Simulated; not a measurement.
# What HF and r²SCAN cost for BSnSiH2Cl

BSnSiH2Cl has 6 atoms, and is taken here with a charge of +1 and with spin multiplicity 2. A run at the r²SCAN-D4/def2-SVP level (86 basis functions) took 5.7 s, on 2 threads of an Intel Xeon Platinum 8259CL (Cascade Lake). Every run below took under a minute.

Neighbour distances include: Sn–Cl 2.70 Å, Sn–Si 2.79 Å, B–Cl 1.77 Å, B–Si 1.96 Å. Single points, run with an electronic-structure code. Settings: unrestricted. Each run used 2 threads of an Intel Xeon Platinum 8259CL (Cascade Lake).

| Method | Basis | Energy (hartree) | Wall time | Notes |
| --- | --- | --- | --- | --- |
| r²SCAN-D4 | def2-SVP (86 functions) | −989.43815 | 5.7 s | no search from other starts; core potential |
| HF | STO-3G (52 functions) | −6728.76599 | 11 s |  |

No cost ratio is given, since the runs differ in settings. ⟨S²⟩ of the unrestricted determinant reaches 1.30, against 0.75 for a pure spin state.

The r²SCAN-D4/def2-SVP run was launched with `dft run input.yaml --threads 2 --pin off --max-ram 4350MiB --events-out events.jsonl --progress --plain --runs-dir runs`.

Times are wall-clock times, each measured once on a host shared with other jobs, which makes it rough. The program was a development build of December 2026, and later builds may differ in speed. Unless noted, its times include a search for a lower state from other starts. The results hold for the settings shown, and need not be converged.
